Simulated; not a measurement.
# How long does r²SCAN take for YAlN2?

The system is a crystal of composition YAlN2. A relaxation of cell and atoms at the r²SCAN level (16 atoms, 6×6×6 k mesh) took 11 min, on 2 threads of an Intel Xeon Platinum 8259CL (Cascade Lake).

Starting cell: 16 atoms, space group Pmc2_1, edges of 4.942, 7.125 and 7.125 Å, angles of 120°, 90° and 90°, 13.58 Å³ per atom. Relaxation of cell and atoms, computed with an electronic-structure code. Further output: fields on a grid. Settings: plane waves to 500 eV with PAW; a 6×6×6 k mesh; no spin polarisation. r²SCAN took 11 min on 2 threads of an Intel Xeon Platinum 8259CL (Cascade Lake). Result: relaxed volume 13.84 Å³/atom, gap 2.02 eV.

Starting cell: 16 atoms, space group Pmc2_1, edges of 4.968, 7.158 and 7.158 Å, angles of 120°, 90° and 90°, 13.78 Å³ per atom. Relaxation of cell and atoms, computed with an electronic-structure code. Settings: plane waves to 420 eV with PAW; a 6×6×6 k mesh; no spin polarisation. PBE took 7.5 min on 2 threads of an AMD EPYC 7R43 (Zen 3). Result: relaxed volume 14.06 Å³/atom, gap 1.58 eV.

The r²SCAN run was launched with `dft run input.yaml --threads 2 --pin off --max-ram 5120MiB --backend cpu --events-out ev --progress --plain --runs-dir out`.

Times are wall-clock times, each measured once on a host shared with other jobs, which makes it rough. The program was a development build of December 2026, and later builds may differ in speed. Gaps are read on the k mesh, which can miss the band edges. The results hold for the settings shown, and need not be converged.
